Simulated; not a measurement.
What PBE and CCSD(T) cost for CH6AlBSe

CH6AlBSe (SMILES C[Se][BH][AlH2]) has 10 atoms, and is taken here as neutral and with spin multiplicity 1. A run at the CCSD(T)/def2-TZVPP level (236 basis functions) took 36 s, on 4 threads of an Intel Xeon 6975P-C (Granite Rapids). Every run below took under a minute.

Neighbour distances include: C–Se 1.95 Å, B–Se 1.89 Å, Al–B 2.11 Å, Al–H 1.59 Å. Single points, computed with an electronic-structure code. Each run used 4 threads of an Intel Xeon 6975P-C (Granite Rapids).

Method     Basis                       Energy (hartree)  Correlation energy (hartree)  HOMO–LUMO gap (eV)  Dipole (D)  Wall time  Notes
PBE-D4     def2-TZVPP (236 functions)  −2709.96032       –                             3.51                1.36        1.8 s      also forces
r²SCAN-D4  def2-TZVPP (236 functions)  −2710.47552       –                             3.96                1.26        2.5 s      also forces
PBE0-D4    def2-TZVPP (236 functions)  −2710.07629       –                             5.48                –           2.2 s
ωB97M-V    def2-TZVPP (236 functions)  −2710.35622       –                             9.26                1.12        7.5 s      also forces
ωB97X-V    def2-TZVPP (236 functions)  −2710.28038       –                             9.73                –           4.7 s
B2PLYP     def2-TZVPP (236 functions)  −2709.99240       –                             –                   –           3.6 s      16 frozen orbitals
MP2        def2-QZVPP (453 functions)  −2708.83777       −0.96067                      –                   –           15 s       16 frozen orbitals
CCSD(T)    def2-TZVPP (236 functions)  −2708.52665       −0.70684                      –                   –           36 s       16 frozen orbitals

At the same numerical settings on the same kind of machine, r²SCAN-D4/def2-TZVPP took about 1.4 times as long as PBE-D4/def2-TZVPP, and ωB97M-V/def2-TZVPP about 4.3 times. No ratio to PBE-D4/def2-TZVPP is drawn for the other higher levels, since the runs differ in settings.

The CCSD(T)/def2-TZVPP run was launched with:
    dft run in.yaml --threads 4 --pin off --events-out ev --progress --plain --max-ram 10444MiB

Each time is the wall time of a single run on a host shared with other jobs, which makes it rough. The times of the program are those of a development build of December 2026. Unless noted, its times include a search for a lower state from other starts. Results belong to these settings; their convergence is not shown here.
